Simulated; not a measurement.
# How long does PBE0 take for SiNH6O?

SiNH6O (SMILES [NH3+][SiH2]O) has 9 atoms, and is taken here with a charge of +1 and with spin multiplicity 3, which need not be its ground state. A run at the PBE0/def2-TZVPD level (174 basis functions) finished in 14 s, on 1 thread of an Arm Neoverse V2. Every run below took under a minute.

Neighbour distances include: Si–O 1.63 Å, Si–N 1.90 Å, Si–H 1.48 Å, O–H 0.97 Å. Single point, run with an electronic-structure code. Settings: def2-TZVPD (174 functions); unrestricted. PBE0 took 14 s on 1 thread of an Arm Neoverse V2. Result: energy −422.44382 hartree.

Another geometry was used too. Neighbour distances include: Si–O 1.59 Å, Si–N 1.91 Å, Si–H 1.45 Å, O–H 0.95 Å. Single point, run with an electronic-structure code. Settings: def2-SVP (76 functions); unrestricted; no search from other starts. r²SCAN-D4 took 3.6 s on 1 thread of an Arm Neoverse V2. Result: energy −422.34299 hartree.

The PBE0/def2-TZVPD run was launched with `dft run input.yaml --threads 1 --pin off --max-ram 2610MiB --events-out events.jsonl --progress --plain --runs-dir runs`.

Each time is the wall time of a single run on a shared host, where other jobs can slow it. The program was a development build of December 2026, and later builds may differ in speed. Unless noted, its times include a search for a lower state from other starts. The results hold for the settings shown, and need not be converged.
